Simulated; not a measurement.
# AsS2 at 2 levels of theory: results, times and hardware

The system is a crystal of composition AsS2. A run at the r²SCAN level (3 atoms, 12×12×6 k mesh) finished in 17 s, on 1 thread of an Intel Xeon 6975P-C (Granite Rapids). Every run below took under five minutes.

Starting cell: 3 atoms, space group C2/m, edges of 3.462, 3.462 and 6.228 Å, angles of 95.9°, 95.9° and 60.6°, 21.52 Å³ per atom. Relaxation of cell and atoms, run with an electronic-structure code. Settings: plane waves to 420 eV with PAW; a 12×12×6 k mesh; no spin polarisation. PBE took 87 s on 1 thread of an Intel Xeon 6975P-C (Granite Rapids). Result: relaxed volume 23.55 Å³/atom, no gap.

Another cell: 3 atoms, space group C2/m, edges of 3.473, 3.473 and 6.800 Å, angles of 95.5°, 95.5° and 60.1°, 23.55 Å³ per atom. Single point with forces and stress, computed with an electronic-structure code. Settings: plane waves to 500 eV with PAW; a 12×12×6 k mesh; no spin polarisation. r²SCAN took 17 s on 1 thread of an Intel Xeon 6975P-C (Granite Rapids). Result: no gap, pressure −1.6 GPa, largest force 0.162 eV/Å.

The r²SCAN run was launched with `dft run input.yaml --threads 1 --pin off --max-ram 2560MiB --backend cpu --events-out ev --progress --plain --runs-dir out`.

Times are wall-clock times, each measured once on a host shared with other jobs, which makes it rough. The program was a development build of December 2026, and later builds may differ in speed. Results belong to these settings; their convergence is not shown here.
